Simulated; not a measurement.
# Al2H3I at 6 levels of theory: results, times and hardware

Al2H3I has 6 atoms, and is taken here as neutral and with spin multiplicity 1. A run at the CCSD(T)/def2-TZVPP level (176 basis functions) needed 17 s, on 2 threads of an AMD EPYC 9B45 (Zen 5). Every run below took under a minute.

Neighbour distances: Al–I 2.97 to 3.08 Å, Al–Al 2.51 Å, I–H 1.65 Å, Al–H 1.61 Å. Single points, computed with an electronic-structure code. Settings: def2-TZVPP (176 functions); core potential. Hardware for each run: 2 threads of an AMD EPYC 9B45 (Zen 5).

| Method | Energy (hartree) | Correlation energy (hartree) | HOMO–LUMO gap (eV) | Wall time | Notes |
| --- | --- | --- | --- | --- | --- |
| PBE-D4 | −784.02756 | – | – | 0.80 s |  |
| r²SCAN-D4 | −784.36356 | – | – | 1.6 s |  |
| B3LYP-D4 | −784.45726 | – | – | 1.1 s |  |
| PBE0-D4 | −784.09177 | – | 3.06 | 1.1 s |  |
| ωB97M-V | −784.23702 | – | – | 3.5 s |  |
| CCSD(T) | −782.85500 | −0.69752 | – | 17 s | 14 frozen orbitals |

On like hardware and at like settings, ωB97M-V took about 2.2 times as long as r²SCAN-D4, and CCSD(T) about 11 times.

The CCSD(T) run was launched with `dft run in.yaml --threads 2 --pin off --events-out ev --progress --plain --max-ram 4352MiB`.

Times are wall-clock times, each measured once on a host shared with other jobs, which makes it rough. The times of the program are those of a development build of December 2026. Unless noted, its times include a search for a lower state from other starts. The results hold for the settings shown, and need not be converged.
